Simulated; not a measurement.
# Timings for Si2H4O3: PBE and PBE0

Si2H4O3 has 9 atoms, and is taken here as neutral and with spin multiplicity 1. A geometry optimisation at the PBE0-D4/def2-SVP level (98 basis functions) finished in 24 s, on 2 threads of an Intel Xeon 6975P-C (Granite Rapids). Every run below took under a minute.

Neighbour distances at the start: Si–Si 2.40 Å, Si–O 1.60 to 1.67 Å, Si–H 1.44 to 1.45 Å, O–H 0.96 to 0.99 Å. Geometry optimisation, computed with an electronic-structure code. Settings: def2-SVP (98 functions). PBE0-D4 took 24 s on 2 threads of an Intel Xeon 6975P-C (Granite Rapids). Result: energy −806.36283 hartree, dipole 0.98 D.

Neighbour distances at the start: Si–Si 2.40 Å, Si–O 1.60 to 1.67 Å, Si–H 1.44 to 1.45 Å, O–H 0.96 to 0.99 Å. Geometry optimisation, run with an electronic-structure code. Settings: STO-3G (37 functions). PBE took 23 s on 1 thread of an Arm Neoverse V2. Result: energy −796.69322 hartree, dipole 3.35 D.

The PBE0-D4/def2-SVP run was launched with `dft run input.yaml --threads 2 --pin off --max-ram 3072MiB --backend cpu --events-out ev --progress --plain --runs-dir out`.

Each time is the wall time of a single run on a host shared with other jobs, which makes it rough. The program was a development build of December 2026, and later builds may differ in speed. Unless noted, its times include a search for a lower state from other starts. The results hold for the settings shown, and need not be converged.
